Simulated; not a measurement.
# How long does CCSD(T) take for C5H8ClN2?

C5H8ClN2 (SMILES Cc1c[n+](C)c(Cl)[nH]1) has 16 atoms, and is taken here with a charge of +1 and with spin multiplicity 1. A run at the CCSD(T)/def2-SVP level (156 basis functions) finished in 35 s, on 4 threads of an Arm Neoverse V2. Every run below took under a minute.

Neighbour distances include: C–Cl 1.67 Å, C–N 1.33 to 1.46 Å, C–C 1.37 to 1.48 Å, N–H 1.02 Å. Single points, run with an electronic-structure code. Hardware for each run: 4 threads of an Arm Neoverse V2.
- MP2 (def2-TZVPP, 371 functions; 12 frozen orbitals): 9.0 s; energy −763.71142 hartree, correlation energy −1.40203 hartree
- CCSD(T) (def2-SVP, 156 functions; 12 frozen orbitals): 35 s; energy −763.05195 hartree, correlation energy −1.23512 hartree

No ratio is drawn from the two times, since the runs differ in settings.

Another geometry was used too. Neighbour distances include: C–Cl 1.69 Å, C–N 1.33 to 1.44 Å, C–C 1.36 to 1.48 Å, N–H 1.01 Å. Single point, run with an electronic-structure code. Settings: def2-SVP (156 functions); no search from other starts. r²SCAN-D4 took 1.8 s on 4 threads of an Arm Neoverse V2. Result: energy −764.25881 hartree.

The CCSD(T)/def2-SVP run was launched with `dft run input.yaml --threads 4 --pin off --max-ram 7830MiB --events-out events.jsonl --progress --plain --runs-dir runs`.

Each time is the wall time of a single run on a host shared with other jobs, which makes it rough. The program was a development build of December 2026, and later builds may differ in speed. Unless noted, its times include a search for a lower state from other starts. Results belong to these settings; their convergence is not shown here.
